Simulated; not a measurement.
# How long does PBE0 take for SrSi11HO24?

The system is a supercell of composition SrSi11HO24. A run at the PBE0 level (37 atoms, 1×1×1 shifted k mesh) needed 72 s, on 8 threads of an Arm Neoverse V2, building on an earlier run. Every run below took under five minutes.

Cell: 37 atoms, edges of 7.454, 7.454 and 10.042 Å, angles of 70.3°, 70.3° and 71.4°, 13.00 Å³ per atom. Single points with forces, computed with an electronic-structure code. Settings: a 1×1×1 shifted k mesh; spin-polarised; total moment held. Each one ran with 8 threads of an Arm Neoverse V1.
- LDA (plane waves to 420 eV with PAW (an earlier set)): 8.4 s; gap 0.04 eV, largest force 0.609 eV/Å, net moment 1.00 μB
- PBE (plane waves to 550 eV with PAW (an earlier set)): 13 s; gap 0.05 eV, largest force 0.031 eV/Å, net moment 1.00 μB
- r²SCAN (plane waves to 500 eV with PAW (an earlier set)): 20 s; gap 0.06 eV, largest force 0.443 eV/Å, net moment 1.00 μB

No ratio to PBE is drawn for r²SCAN, since the runs differ in settings.

Cell: 37 atoms, edges of 7.454, 7.454 and 10.042 Å, angles of 70.3°, 70.3° and 71.4°, 13.00 Å³ per atom. Its atoms' positions may differ from those above. Single points with forces, computed with an electronic-structure code. Settings: plane waves to 420 eV with PAW (an earlier set); a 1×1×1 shifted k mesh; spin-polarised; total moment held. Each run used 8 threads of an Arm Neoverse V2.
- PBE: 7.1 s; gap 0.39 eV, largest force 30.286 eV/Å, net moment 1.00 μB
- PBE0 (started from an earlier run): 72 s; gap 2.58 eV, largest force 30.937 eV/Å, net moment 1.00 μB

No cost ratio is given, since the runs differ in settings. The gap is 2.19 eV wider with PBE0 than with PBE. The forces show that the atoms are well away from equilibrium.

The PBE0 run was launched with `dft run input.yaml --threads 8 --pin off --max-ram 19783MiB --backend cpu --events-out ev --progress --plain --runs-dir out`.

Times are wall-clock times, each measured once on a shared host, where other jobs can slow it. The program was a development build of December 2026, and later builds may differ in speed. With spin, its times can include a search for a lower state. Gaps lie between the cell's highest filled and lowest empty level on the k mesh. The 1×1×1 mesh is coarse, and a denser one would cost more. The results hold for the settings shown, and need not be converged.
